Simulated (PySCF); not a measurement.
What M06-2X and TPSSh cost for C4H6N3

C4H6N3 (SMILES CC1=C=N[N-]N1C) has 13 atoms, and is taken here with a charge of −1 and with spin multiplicity 1. A run at the TPSSh/aug-pcseg-1 level (215 basis functions) needed 48 s in PySCF, on 1 thread of an Intel Xeon at 2.7 GHz. Every run below took under a minute.

Neighbour distances: N–N 1.30 to 1.34 Å, C–N 1.37 to 1.42 Å, C–C 1.40 to 1.49 Å, C–H 1.10 to 1.11 Å. Single points, run with PySCF 2.14.0 (with in-house routines). Settings: density fitting. Each one ran with 1 thread of an Intel Xeon at 2.7 GHz.

Method  Basis                        Energy (hartree)  HOMO–LUMO gap (eV)  Wall time
M06-2X  ma-def2-SVP (156 functions)  −319.84322        4.37                32 s
TPSSh   aug-pcseg-1 (215 functions)  −320.19009        1.65                48 s

No cost ratio is given, since the runs differ in settings. The highest filled level lies above zero in at least one run, where the extra charge is then held only by the finite basis.

Times are wall-clock times, each measured once on a shared host, where other jobs can slow it. The results hold for the settings shown, and need not be converged.
